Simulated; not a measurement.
The cost of calculations on GaSnSiH2F

GaSnSiH2F (SMILES [F][GaH-]1[Si+]=[SnH]1) has 6 atoms, and is taken here as neutral and with spin multiplicity 1. A run at the r²SCAN-D4/def2-SVP level (100 basis functions) needed 1.9 s, on 1 thread of an Intel Xeon 6975P-C (Granite Rapids). Every run below took under ten seconds.

Neighbour distances include: Ga–Sn 2.87 Å, Sn–Si 2.57 Å, Ga–Si 2.67 Å, Ga–F 1.80 Å. Single points, run with an electronic-structure code. Each one ran with 1 thread of an Intel Xeon 6975P-C (Granite Rapids).

Method     Basis                     Energy (hartree)  HOMO–LUMO gap (eV)  Wall time  Notes
r²SCAN-D4  def2-SVP (100 functions)  −2529.24677       1.13                1.9 s      no search from other starts; core potential
HF         STO-3G (61 functions)     −8248.85583       –                   2.1 s

No cost ratio is given, since the runs differ in settings.

The r²SCAN-D4/def2-SVP run was launched with:
    dft run input.yaml --threads 1 --pin off --max-ram 2610MiB --events-out events.jsonl --progress --plain --runs-dir runs

Each time is the wall time of a single run on a shared host, where other jobs can slow it. The times of the program are those of a development build of December 2026. Unless noted, its times include a search for a lower state from other starts. The results hold for the settings shown, and need not be converged.
